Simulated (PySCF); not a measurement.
# Timings for C6H6BrNO: WP04 and PBE0

C6H6BrNO (SMILES CC(=O)c1ccc(Br)[nH]1) has 15 atoms, and is taken here as neutral and with spin multiplicity 1. An NMR calculation at the PBE0/pcSseg-1 level (207 basis functions) finished in 36 s in PySCF, on 1 thread of an Arm Neoverse V2.

Neighbour distances include: C–Br 1.87 Å, C–O 1.22 Å, C–N 1.35 to 1.37 Å, C–C 1.38 to 1.51 Å. NMR calculations, run with PySCF 2.14.0 (with in-house routines). Settings: pcSseg-1 (207 functions); density fitting; continuum solvent, chloroform. Hardware for each run: 1 thread of an Arm Neoverse V2.

| Method | Mean C shielding (ppm) | Mean H shielding (ppm) | HOMO–LUMO gap (eV) | Wall time |
| --- | --- | --- | --- | --- |
| PBE0 | 66.1 | 26.59 | 5.31 | 36 s |
| WP04 | 52.6 | 26.99 | 4.30 | 37 s |

Each time is the wall time of a single run on a host shared with other jobs, which makes it rough. The results hold for the settings shown, and need not be converged.
